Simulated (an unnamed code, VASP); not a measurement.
# How long does r²SCAN take for Cd2P3I?

The system is a crystal of composition Cd2P3I. A relaxation of cell and atoms at the r²SCAN+rVV10 level (6 atoms, 12×12×2 k mesh) needed 55 min in VASP, with 1 MPI rank on an AMD EPYC (Zen 5).

Starting cell: 6 atoms, space group P-3m1, edges of 3.806, 3.806 and 9.911 Å, angles of 90°, 90° and 120°, 20.72 Å³ per atom. Relaxation of cell and atoms, run with VASP 6.6.1. Settings: plane waves to 550 eV with PAW (Cd, I, P); a 12×12×2 k mesh; no spin polarisation. r²SCAN+rVV10 took 55 min with 1 MPI rank on an AMD EPYC (Zen 5). Result: relaxed volume 21.35 Å³/atom, no gap.

The time of r²SCAN+rVV10 includes a first relaxation with PBE, which took 8.9 min.

Starting cell: 12 atoms, space group P1, edges of 7.567, 3.728 and 9.910 Å, angles of 91.5°, 89.4° and 118.9°, 20.38 Å³ per atom. Relaxation of cell and atoms, run with the unnamed code. Settings: plane waves to 420 eV with PAW; a 6×6×2 k mesh; no spin polarisation; PBEsol. Result: relaxed volume 24.04 Å³/atom, gap 0.97 eV.

Each step of the r²SCAN+rVV10 run was launched with `mpirun -np 1 vasp_std > vasp.out`.

Times are wall-clock times, each measured once on a shared host, where other jobs can slow it. The unnamed code was a development build of December 2026. Gaps are read on the k mesh, which can miss the band edges. Results belong to these settings; their convergence is not shown here.
